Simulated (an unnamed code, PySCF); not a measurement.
# What CCSD(T) cost for NH4

NH4 has 5 atoms, and is taken here as neutral and with spin multiplicity 2. A run at the CCSD(T)/jun-cc-pV(T+d)Z level (95 basis functions) needed 28 s in PySCF, on 1 thread of an Intel Xeon Platinum 8488C (Sapphire Rapids).

Neighbour distances: N–H 1.03 Å. Single points, run with PySCF 2.14.0 (with in-house routines). Settings: unrestricted. Hardware for each run: 1 thread of an Intel Xeon Platinum 8488C (Sapphire Rapids).
- HF (jun-cc-pV(T+d)Z, 95 functions; density fitting): 0.19 s; energy −56.70179 hartree
- M06-2X (ma-def2-TZVP, 59 functions; density fitting): 2.0 s; energy −57.04664 hartree
- MP2 (jun-cc-pV(T+d)Z, 95 functions; 1 frozen orbital): 1.1 s; energy −56.95025 hartree, correlation energy −0.24847 hartree
- CCSD(T) (jun-cc-pV(T+d)Z, 95 functions; 1 frozen orbital): 28 s; energy −56.97362 hartree, correlation energy −0.27184 hartree

No ratio to HF/jun-cc-pV(T+d)Z is drawn for M06-2X/ma-def2-TZVP, MP2/jun-cc-pV(T+d)Z or CCSD(T)/jun-cc-pV(T+d)Z, since the runs differ in settings. MP2/jun-cc-pV(T+d)Z gives 91 % of the correlation energy of CCSD(T)/jun-cc-pV(T+d)Z.

Neighbour distances: N–H 1.03 Å. Single point with forces, computed with the unnamed code. Settings: def2-TZVP (55 functions); unrestricted; PBE-D4. Result: energy −57.00279 hartree.

Each time is the wall time of a single run on a host shared with other jobs, which makes it rough. Results belong to these settings; their convergence is not shown here.
